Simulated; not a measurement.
# Li6H6 at 3 levels of theory: results, times and hardware

Li6H6 has 12 atoms, and is taken here as neutral and with spin multiplicity 3, which need not be its ground state. A run at the PBE0-D4/def2-TZVP level (120 basis functions) finished in 5.0 s, on 4 threads of an Arm Neoverse V2.

Neighbour distances: Li–Li 2.62 to 2.78 Å, Li–H 1.73 to 1.98 Å. Single points, computed with an electronic-structure code. Settings: def2-TZVP (120 functions); unrestricted; no search from other starts. Hardware for each run: 4 threads of an Arm Neoverse V2.

| Method | Energy (hartree) | Wall time | Notes |
| --- | --- | --- | --- |
| PBE-D4 | −48.48361 | 5.5 s | started from an earlier run |
| r²SCAN-D4 | −48.59335 | 8.0 s | started from an earlier run |
| PBE0-D4 | −48.49701 | 5.0 s |  |

No ratio to PBE-D4 is drawn for r²SCAN-D4 or PBE0-D4, because of different settings or a start from an earlier run.

The PBE0-D4 run was launched with `dft run in.yaml --threads 4 --pin off --events-out ev --progress --plain --max-ram 3916MiB`.

Times are wall-clock times, each measured once on a host shared with other jobs, which makes it rough. The program was a development build of December 2026, and later builds may differ in speed. The results hold for the settings shown, and need not be converged.
